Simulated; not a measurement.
Timings for AlSbPH5O2: BLYP, CCSD(T) and more

AlSbPH5O2 (SMILES [OH][SbH][Al]([OH])[PH2]) has 10 atoms, and is taken here as neutral and with spin multiplicity 1. A run at the CCSD(T)/def2-TZVPP level (266 basis functions) needed 6.4 min, on 4 threads of an Arm Neoverse V1.

Neighbour distances include: Al–Sb 2.68 Å, Sb–O 1.98 Å, Al–P 2.33 Å, Al–O 1.70 Å. Single points, computed with an electronic-structure code. Settings: core potential. Hardware for each run: 4 threads of an Arm Neoverse V1.

Method      Basis                       Energy (hartree)  Correlation energy (hartree)  HOMO–LUMO gap (eV)  Dipole (D)  Wall time  Notes
BLYP-D4     def2-TZVPP (266 functions)  −977.61462        –                             3.21                –           2.8 s
revPBE-D4   def2-TZVPP (266 functions)  −977.57139        –                             3.30                –           2.8 s
B97M-V      def2-TZVPP (266 functions)  −977.47486        –                             3.63                –           13 s
r²SCAN-D4   def2-TZVPP (266 functions)  −977.63939        –                             3.68                2.22        7.0 s      also forces
HSE06-D4    def2-TZVPP (266 functions)  −977.25495        –                             4.25                –           4.8 s
PBE0-D4     def2-TZVPP (266 functions)  −977.27691        –                             5.00                –           4.7 s
r²SCANh-D4  def2-TZVPP (266 functions)  −977.61211        –                             4.31                –           8.0 s
B2PLYP      def2-TZVPP (266 functions)  −977.12078        –                             –                   –           8.0 s      16 frozen orbitals
MP2         def2-QZVPP (486 functions)  −976.11883        −1.36632                      –                   –           32 s       16 frozen orbitals
RPA@PBE     def2-TZVPP (266 functions)  −976.30345        −1.65243                      –                   –           8.5 s      16 frozen orbitals
CCSD(T)     def2-TZVPP (266 functions)  −975.85921        −1.13347                      –                   –           6.4 min    16 frozen orbitals

With matching settings and hardware, B2PLYP/def2-TZVPP took about 2.9 times as long as BLYP-D4/def2-TZVPP, RPA@PBE/def2-TZVPP about 3.0 times and CCSD(T)/def2-TZVPP about 140 times. No ratio to BLYP-D4/def2-TZVPP is drawn for r²SCAN-D4/def2-TZVPP or MP2/def2-QZVPP, since the runs differ in settings.

The CCSD(T)/def2-TZVPP run was launched with:
    dft run in.yaml --threads 4 --pin off --events-out ev --progress --plain --max-ram 10444MiB

Times are wall-clock times, each measured once on a shared host, where other jobs can slow it. The program was a development build of December 2026, and later builds may differ in speed. Unless noted, its times include a search for a lower state from other starts. Results belong to these settings; their convergence is not shown here.
